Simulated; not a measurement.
# CdAl3 at 3 levels of theory: results, times and hardware

The system is a crystal of composition CdAl3. A run at the r²SCAN level (4 atoms, 10×10×10 k mesh) took 45 s, on 1 thread of an Arm Neoverse V1. Every run below took under a minute.

Cell: 4 atoms, space group Pm-3m, edges of 4.197 Å, angles of 90°, 18.49 Å³ per atom. Single points with forces, stress, bands on a path, DOS, Bader charges and populations, run with an electronic-structure code. Settings: a 10×10×10 k mesh; no spin polarisation. Each run used 1 thread of an Arm Neoverse V1.
- PBE (plane waves to 420 eV with PAW; also fields on a grid): 31 s; no gap, pressure 0.0 GPa
- PBEsol (plane waves to 420 eV with PAW; also fields on a grid): 31 s; no gap, pressure −2.4 GPa
- r²SCAN (plane waves to 500 eV with PAW): 45 s; no gap, pressure −2.6 GPa

No ratio to PBE is drawn for r²SCAN, since the runs differ in settings.

The r²SCAN run was launched with `dft run input.yaml --threads 1 --pin off --max-ram 2560MiB --backend cpu --events-out ev --progress --plain --runs-dir out`.

Times are wall-clock times, each measured once on a shared host, where other jobs can slow it. The program was a development build of December 2026, and later builds may differ in speed. The results hold for the settings shown, and need not be converged.
